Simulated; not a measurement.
# What PBE and CCSD(T) cost for BSiH3Cl

BSiH3Cl has 6 atoms, and is taken here with a charge of +1 and with spin multiplicity 1. A run at the CCSD(T)/def2-TZVPP level (157 basis functions) took 48 s, on 2 threads of an AMD EPYC 7R43 (Zen 3). Every run below took under a minute.

Neighbour distances: Si–Cl 2.32 Å, B–Si 2.04 Å, Cl–H 1.30 Å, B–H 1.19 Å. Single points, run with an electronic-structure code. Settings: def2-TZVPP (157 functions). Each run used 2 threads of an AMD EPYC 7R43 (Zen 3).

| Method | Energy (hartree) | Correlation energy (hartree) | HOMO–LUMO gap (eV) | Wall time | Notes |
| --- | --- | --- | --- | --- | --- |
| PBE-D4 | −775.61366 | – | – | 5.5 s |  |
| r²SCAN-D4 | −775.90993 | – | – | 7.5 s |  |
| B3LYP-D4 | −776.04384 | – | – | 6.5 s |  |
| PBE0-D4 | −775.68201 | – | 4.09 | 6.5 s |  |
| ωB97M-V | −775.93339 | – | – | 13 s |  |
| CCSD(T) | −774.98580 | −0.44670 | – | 48 s | 11 frozen orbitals |

At the same numerical settings on the same kind of machine, r²SCAN-D4 took about 1.4 times as long as PBE-D4, ωB97M-V about 2.4 times and CCSD(T) about 8.7 times.

The CCSD(T) run was launched with `dft run in.yaml --threads 2 --pin off --events-out ev --progress --plain --max-ram 4352MiB`.

Times are wall-clock times, each measured once on a shared host, where other jobs can slow it. The times of the program are those of a development build of December 2026. Unless noted, its times include a search for a lower state from other starts. Results belong to these settings; their convergence is not shown here.
